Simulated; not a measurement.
# The cost of calculations on Rb2

Rb2 (SMILES [Rb][Rb+]) has 2 atoms, and is taken here with a charge of +1 and with spin multiplicity 2. A run at the B2PLYP/def2-TZVPP level (80 basis functions) finished in 13 s, on 2 threads of an Intel Xeon at 2.5 GHz (Skylake/Cascade Lake). Every run below took under a minute.

Neighbour distances: Rb–Rb 5.40 Å. Single points, computed with an electronic-structure code. Settings: unrestricted; core potential. Each one ran with 2 threads of an Intel Xeon at 2.5 GHz (Skylake/Cascade Lake).

| Method | Basis | Energy (hartree) | Wall time | Notes |
| --- | --- | --- | --- | --- |
| LDA | def2-TZVPP (80 functions) | −47.84469 | 4.8 s |  |
| PBE-D4 | def2-TZVPP (80 functions) | −48.04273 | 13 s |  |
| r²SCAN-D4 | def2-TZVPP (80 functions) | −48.07004 | 9.0 s |  |
| B3LYP-D4 | def2-TZVPP (80 functions) | −48.07524 | 18 s |  |
| PBE0-D4 | def2-SVP (48 functions) | −48.04122 | 4.6 s |  |
| ωB97M-V | def2-TZVPP (80 functions) | −47.91549 | 30 s |  |
| B2PLYP | def2-TZVPP (80 functions) | −47.88991 | 13 s | no frozen orbitals |

No ratio to PBE-D4/def2-TZVPP is drawn for the higher levels, because of different settings or searches for a lower state.

The B2PLYP/def2-TZVPP run was launched with `dft run input.yaml --threads 2 --pin off --max-ram 5120MiB --backend cpu --events-out ev --progress --plain --runs-dir out`.

Times are wall-clock times, each measured once on a host shared with other jobs, which makes it rough. The times of the program are those of a development build of December 2026. Unless noted, its times include a search for a lower state from other starts. Results belong to these settings; their convergence is not shown here.
